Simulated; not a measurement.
# AgF at 5 levels of theory: results, times and hardware

The system is a slab of composition AgF. A run at the HSE06 level (2 atoms, 6×6×1 k mesh) took 26 s, on one NVIDIA H100 GPU and 2 threads of an AMD EPYC 7R13 (Zen 3).

Cell: 2 atoms, edges of 3.869, 3.869 and 24.600 Å, angles of 90°, 90° and 120°. Single points with forces, stress and bands on a path, run with an electronic-structure code. Settings: no spin polarisation.

| Method | Basis | k mesh | Gap (eV) | Wall time | Hardware |
| --- | --- | --- | --- | --- | --- |
| PBE | PAW, 420 eV | 12×12×1 | 1.06 | 6.4 s | 2 threads, AMD EPYC 7R13 (Zen 3) |
| r²SCAN | PAW, 500 eV | 12×12×1 | 1.49 | 12 s | 2 threads, AMD EPYC 7R13 (Zen 3) |
| HSE06 | PAW, 420 eV | 6×6×1 | 2.85 | 26 s | 1 × NVIDIA H100 + 2 threads, AMD EPYC 7R13 (Zen 3) |
| PBE0 | PAW, 420 eV | 6×6×1 | 3.62 | 48 s | 1 × NVIDIA H100 + 2 threads, AMD EPYC 7R13 (Zen 3) |

No ratio to PBE is drawn for r²SCAN, HSE06 or PBE0, since the runs differ in hardware or settings.

Another structure of this composition, at the start: 2 atoms, edges of 3.931, 3.931 and 24.600 Å, angles of 90°, 90° and 120°. Relaxations of the atoms and part of the cell, run with an electronic-structure code. Settings: a 12×12×1 k mesh; no spin polarisation. Hardware for each run: one NVIDIA H100 GPU and 2 threads of an AMD EPYC 7R13 (Zen 3).

| Method | Basis | Gap (eV) | Wall time |
| --- | --- | --- | --- |
| LDA | PAW, 420 eV | 0.71 | 24 s |
| r²SCAN | PAW, 500 eV | 1.49 | 30 s |

No cost ratio is given, since the runs differ in settings.

Starting cell: 2 atoms, edges of 3.869, 3.869 and 24.600 Å, angles of 90°, 90° and 120°. Relaxation of the atoms and part of the cell, computed with an electronic-structure code. Settings: plane waves to 420 eV with PAW; a 6×6×1 k mesh; no spin polarisation. HSE06 took 79 s on one NVIDIA H100 GPU and 2 threads of an AMD EPYC 7R13 (Zen 3). Result: gap 2.93 eV.

The r²SCAN (single point) run was launched with `dft run input.yaml --threads 2 --pin off --max-ram 29491MiB --backend cpu --events-out ev --progress --plain --runs-dir out`.

Times are wall-clock times, each measured once on a shared host, where other jobs can slow it. Other jobs may have used the GPU too. The program was a development build of December 2026, and later builds may differ in speed. Gaps lie between the cell's highest filled and lowest empty level on the k mesh. Results belong to these settings; their convergence is not shown here.
